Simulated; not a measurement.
# The cost of calculations on CH4B

CH4B has 6 atoms, and is taken here with a charge of +1 and with spin multiplicity 3, which need not be its ground state. A run at the CCSDT(Q)/cc-pVDZ level (48 basis functions) took 37 s, on 1 thread of an Intel Xeon at 2.8 GHz. Every run below took under a minute.

Neighbour distances: B–C 1.52 Å, C–H 1.09 Å, B–H 1.20 Å. Single points, computed with an electronic-structure code. Settings: unrestricted. Hardware for each run: 1 thread of an Intel Xeon at 2.8 GHz.

| Method | Basis | Energy (hartree) | Correlation energy (hartree) | Wall time | Notes |
| --- | --- | --- | --- | --- | --- |
| PBE | cc-pVDZ (48 functions) | −64.74755 | – | 2.4 s |  |
| r²SCAN | cc-pVDZ (48 functions) | −64.80909 | – | 4.5 s | also forces |
| HF | cc-pVDZ (48 functions) | −64.40712 | – | 0.54 s |  |
| B3LYP | cc-pVDZ (48 functions) | −64.85679 | – | 1.2 s |  |
| PBE0 | cc-pVDZ (48 functions) | −64.75863 | – | 1.2 s | also forces |
| r²SCANh | cc-pVDZ (48 functions) | −64.80542 | – | 1.9 s |  |
| B2PLYP | cc-pVDZ (48 functions) | −64.76115 | – | 1.4 s | 2 frozen orbitals |
| MP2 | 6-31G* (38 functions) | −64.56937 | −0.16964 | 0.45 s | 2 frozen orbitals |
| RPA@PBE | cc-pVDZ (48 functions) | −64.76874 | −0.38664 | 3.1 s | 2 frozen orbitals |
| CCSD(T) | cc-pVDZ (48 functions) | −64.63250 | −0.22538 | 4.6 s | 2 frozen orbitals; also forces |
| CCSDT(Q) | cc-pVDZ (48 functions) | −64.63425 | −0.22712 | 37 s | 2 frozen orbitals |

No ratio to PBE/cc-pVDZ is drawn for the higher levels, because of different settings or searches for a lower state. CCSDT(Q)/cc-pVDZ lies 1.75 millihartree below CCSD(T)/cc-pVDZ.

The CCSDT(Q)/cc-pVDZ run was launched with `dft run in.yaml --threads 1 --pin off --events-out ev --progress --plain --max-ram 2393MiB`.

Each time is the wall time of a single run on a shared host, where other jobs can slow it. The times of the program are those of a development build of December 2026. Unless noted, its times include a search for a lower state from other starts. Results belong to these settings; their convergence is not shown here.
